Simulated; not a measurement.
How long does HSE06 take for W23Se49?

The system is a supercell of composition W23Se49. A run at the HSE06 level (72 atoms, 1×1×1 shifted k mesh) needed 71 s, on one NVIDIA H100 GPU and 4 threads of an AMD EPYC 7R13 (Zen 3), building on an earlier run. Every run below took under five minutes.

Cell: 72 atoms, edges of 11.258, 11.258 and 12.826 Å, angles of 90°, 90° and 120°, 19.55 Å³ per atom. Single points with forces, run with an electronic-structure code. Settings: no spin polarisation. Each one ran with one NVIDIA H100 GPU and 4 threads of an AMD EPYC 7R13 (Zen 3).

Method  Basis                         k mesh         Gap (eV)  Largest force (eV/Å)  Wall time  Notes
PBE     PAW (an earlier set), 420 eV  2×2×2 shifted  0.39      0.259                 22 s       started from an earlier run; also populations and analysis of states
r²SCAN  PAW (an earlier set), 500 eV  2×2×2 shifted  0.43      0.423                 16 s
HSE06   PAW (an earlier set), 420 eV  1×1×1 shifted  –         0.598                 71 s       started from an earlier run; also populations and analysis of states

No ratio to PBE is drawn for r²SCAN or HSE06, since the runs differ in settings. At one k point in this cell, the results of HSE06 may be off.

Each time is the wall time of a single run on a host shared with other jobs, which makes it rough. Other jobs may have used the GPU too. The program was a development build of December 2026, and later builds may differ in speed. Gaps lie between the cell's highest filled and lowest empty level on the k mesh. Results belong to these settings; their convergence is not shown here.
